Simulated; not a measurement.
# MoB31N32: results and run times by method

The system is a supercell of composition MoB31N32 with a charge of +2 per cell. A run at the HSE06 level (64 atoms, 1×1×1 shifted k mesh) needed 1.9 min, on 7 threads of an Arm Neoverse V2. Every run below took under five minutes.

Cell: 64 atoms, edges of 7.212 Å, angles of 90°, 5.86 Å³ per atom. Single points with forces, populations and analysis of states, computed with an electronic-structure code. Settings: a 1×1×1 shifted k mesh; spin-polarised; symmetry off. Hardware for each run: 7 threads of an Arm Neoverse V2.
- r²SCAN (plane waves to 500 eV with PAW): 30 s; gap 0.62 eV, largest force 0.198 eV/Å, net moment 1.00 μB
- HSE06 (plane waves to 420 eV with PAW): 1.9 min; gap 1.95 eV, largest force 0.527 eV/Å, net moment 1.00 μB

No ratio is drawn from the two times, since the runs differ in settings.

The HSE06 run was launched with `dft run in.yaml --threads 7 --pin off --max-ram 13300MiB --runs-dir r --events-out ev --progress --plain`.

Each time is the wall time of a single run on a shared host, where other jobs can slow it. The program was a development build of December 2026, and later builds may differ in speed. With spin, its times can include a search for a lower state. Gaps lie between the cell's highest filled and lowest empty level on the k mesh. The 1×1×1 mesh is coarse, and a denser one would cost more. The results hold for the settings shown, and need not be converged.
